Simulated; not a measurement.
# C4H7FOSe: results and run times by method

C4H7FOSe (SMILES C[Se]C1OCC1F) has 14 atoms, and is taken here as neutral and with spin multiplicity 1. A run at the r²SCAN-D4/def2-SVP level (151 basis functions) finished in 1.9 s, on 4 threads of an Arm Neoverse V2. Every run below took under ten seconds.

Neighbour distances include: C–Se 1.95 to 1.98 Å, C–F 1.36 Å, C–O 1.41 to 1.43 Å, C–C 1.53 Å. Single points, computed with an electronic-structure code. Each run used 4 threads of an Arm Neoverse V2.

| Method | Basis | Energy (hartree) | Wall time | Notes |
| --- | --- | --- | --- | --- |
| r²SCAN-D4 | def2-SVP (151 functions) | −2732.48369 | 1.9 s | no search from other starts |
| HF | STO-3G (55 functions) | −2699.12189 | 0.22 s |  |

No cost ratio is given, since the runs differ in settings.

The r²SCAN-D4/def2-SVP run was launched with `dft run input.yaml --threads 4 --pin off --max-ram 7830MiB --events-out events.jsonl --progress --plain --runs-dir runs`.

Times are wall-clock times, each measured once on a shared host, where other jobs can slow it. The program was a development build of December 2026, and later builds may differ in speed. Unless noted, its times include a search for a lower state from other starts. Results belong to these settings; their convergence is not shown here.
